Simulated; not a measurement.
# The cost of calculations on C3H4OSi

C3H4OSi (SMILES C#CC(=O)[SiH3]) has 9 atoms, and is taken here as neutral and with spin multiplicity 1. A run at the CCSD(T)/def2-TZVPP level (222 basis functions) took 2.3 min, on 2 threads of an Arm Neoverse V1.

Neighbour distances include: Si–C 1.93 Å, C–O 1.21 Å, C–C 1.20 to 1.45 Å, Si–H 1.48 to 1.49 Å. Single points, computed with an electronic-structure code. Each run used 2 threads of an Arm Neoverse V1.

| Method | Basis | Energy (hartree) | Correlation energy (hartree) | HOMO–LUMO gap (eV) | Dipole (D) | Wall time | Notes |
| --- | --- | --- | --- | --- | --- | --- | --- |
| BLYP-D4 | def2-TZVPP (222 functions) | −481.38935 | – | 2.68 | – | 3.1 s |  |
| revPBE-D4 | def2-TZVPP (222 functions) | −481.33189 | – | 2.64 | – | 2.8 s |  |
| B97M-V | def2-TZVPP (222 functions) | −481.32811 | – | 3.31 | – | 13 s |  |
| r²SCAN-D4 | def2-TZVPP (222 functions) | −481.28820 | – | 3.05 | 2.78 | 7.0 s | also forces |
| BHLYP-D4 | def2-TZVPP (222 functions) | −481.31984 | – | 7.84 | – | 4.5 s |  |
| HSE06-D4 | def2-TZVPP (222 functions) | −481.06021 | – | 4.38 | – | 4.4 s |  |
| PBE0-D4 | def2-TZVPP (222 functions) | −481.07701 | – | 5.17 | – | 4.1 s |  |
| B2PLYP | def2-TZVPP (222 functions) | −481.15510 | – | – | – | 9.5 s | 9 frozen orbitals |
| MP2 | def2-QZVPP (418 functions) | −480.59480 | −0.85890 | – | – | 31 s | 9 frozen orbitals |
| RPA@PBE | def2-TZVPP (222 functions) | −480.96606 | −1.30987 | – | – | 6.5 s | 9 frozen orbitals |
| CCSD(T) | def2-TZVPP (222 functions) | −480.59051 | −0.87174 | – | – | 2.3 min | 9 frozen orbitals |

On like hardware and at like settings, B2PLYP/def2-TZVPP took about 3.1 times as long as BLYP-D4/def2-TZVPP, RPA@PBE/def2-TZVPP about 2.1 times and CCSD(T)/def2-TZVPP about 45 times. No ratio to BLYP-D4/def2-TZVPP is drawn for r²SCAN-D4/def2-TZVPP or MP2/def2-QZVPP, since the runs differ in settings.

The CCSD(T)/def2-TZVPP run was launched with `dft run in.yaml --threads 2 --pin off --events-out ev --progress --plain --max-ram 4352MiB`.

Times are wall-clock times, each measured once on a shared host, where other jobs can slow it. The times of the program are those of a development build of December 2026. Unless noted, its times include a search for a lower state from other starts. Results belong to these settings; their convergence is not shown here.
